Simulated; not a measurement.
Ga16N15 at 3 levels of theory: results, times and hardware

The system is a supercell of composition Ga16N15 with a charge of +2 per cell. A run at the HSE06 level (31 atoms, 1×1×1 shifted k mesh) finished in 38 s, on one NVIDIA H100 GPU and 2 threads of an AMD EPYC 7R13 (Zen 3), building on an earlier run. Every run below took under a minute.

Cell: 31 atoms, edges of 6.437, 6.437 and 10.486 Å, angles of 90°, 90° and 120°, 12.14 Å³ per atom. Single points with forces, computed with an electronic-structure code. Settings: a 1×1×1 shifted k mesh; spin-polarised; total moment held. Each run used one NVIDIA H100 GPU and 2 threads of an AMD EPYC 7R13 (Zen 3).

Method  Basis        Gap (eV)  Largest force (eV/Å)  Net moment (μB)  Wall time  Notes
PBE     PAW, 550 eV  0.71      0.017                 1.00             12 s
r²SCAN  PAW, 500 eV  1.05      0.230                 1.00             12 s
HSE06   PAW, 420 eV  1.61      0.349                 1.00             38 s       started from an earlier run; also populations, field gradients and analysis of states

No ratio to PBE is drawn for r²SCAN or HSE06, since the runs differ in settings. At one k point in this cell, the results of HSE06 may be off.

Times are wall-clock times, each measured once on a host shared with other jobs, which makes it rough. Other jobs may have used the GPU too. The times of the program are those of a development build of December 2026. With spin, its times can include a search for a lower state. Gaps lie between the cell's highest filled and lowest empty level on the k mesh. The 1×1×1 mesh is coarse, and a denser one would cost more. The results hold for the settings shown, and need not be converged.
